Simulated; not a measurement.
SrSn23O47 at 3 levels of theory: results, times and hardware

The system is a supercell of composition SrSn23O47 with a charge of −1 per cell. A run at the HSE06 level (71 atoms, 1×1×1 k mesh) took 5.0 min, on 8 threads of an Intel Xeon Platinum 8488C (Sapphire Rapids), building on an earlier run.

Cell: 71 atoms, edges of 9.655, 9.655 and 9.714 Å, angles of 90°, 12.75 Å³ per atom. Single points with forces, computed with an electronic-structure code. Settings: a 1×1×1 k mesh; spin-polarised; total moment held. Hardware for each run: 8 threads of an Intel Xeon Platinum 8488C (Sapphire Rapids).

Method  Basis                         Gap (eV)  Largest force (eV/Å)  Net moment (μB)  Wall time  Notes
PBE     PAW (an earlier set), 420 eV  0.09      0.015                 1.00             4.8 s      started from an earlier run
r²SCAN  PAW (an earlier set), 500 eV  0.17      0.453                 1.00             24 s
HSE06   PAW (an earlier set), 420 eV  0.43      0.645                 1.00             5.0 min    started from an earlier run; also populations, field gradients and analysis of states

No ratio to PBE is drawn for r²SCAN or HSE06, since the runs differ in settings. The gap is 0.34 eV wider with HSE06 than with PBE. At one k point in this cell, the results of HSE06 may be off.

The HSE06 run was launched with:
    dft run input.yaml --threads 8 --pin off --max-ram 19783MiB --backend cpu --events-out ev --progress --plain --runs-dir out

Each time is the wall time of a single run on a host shared with other jobs, which makes it rough. The program was a development build of December 2026, and later builds may differ in speed. With spin, its times can include a search for a lower state. Gaps lie between the cell's highest filled and lowest empty level on the k mesh. Results belong to these settings; their convergence is not shown here.
